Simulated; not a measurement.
# Si15PO32 at 3 levels of theory: results, times and hardware

The system is a supercell of composition Si15PO32 with a charge of −1 per cell. A run at the HSE06 level (48 atoms, 1×1×1 k mesh) took 8.7 s, on 8 threads of an AMD EPYC 9R45 (Zen 5), building on an earlier run.

Cell: 48 atoms, edges of 10.098 Å, angles of 119.6°, 119.6° and 90.7°, 15.27 Å³ per atom. Single points with forces, computed with an electronic-structure code. Settings: no spin polarisation. Each one ran with 8 threads of an AMD EPYC 9R45 (Zen 5).

| Method | Basis | k mesh | Gap (eV) | Largest force (eV/Å) | Wall time | Notes |
| --- | --- | --- | --- | --- | --- | --- |
| PBE | PAW (an earlier set), 420 eV | 2×2×2 shifted | 0.30 | 0.825 | 6.4 s | started from an earlier run; also populations and analysis of states |
| r²SCAN | PAW (an earlier set), 500 eV | 1×1×1 | 1.78 | 0.504 | 2.2 s |  |
| HSE06 | PAW (an earlier set), 420 eV | 1×1×1 | 2.01 | 0.649 | 8.7 s | started from an earlier run; also populations and analysis of states |

No ratio to PBE is drawn for r²SCAN or HSE06, since the runs differ in settings. At one k point in this cell, the results of HSE06 may be off. The forces show that the atoms are well away from equilibrium.

The HSE06 run was launched with `dft run input.yaml --threads 8 --pin off --max-ram 18841MiB --backend cpu --events-out ev --progress --plain --runs-dir out`.

Each time is the wall time of a single run on a host shared with other jobs, which makes it rough. The program was a development build of December 2026, and later builds may differ in speed. Gaps lie between the cell's highest filled and lowest empty level on the k mesh. The 1×1×1 mesh is coarse, and a denser one would cost more. The results hold for the settings shown, and need not be converged.
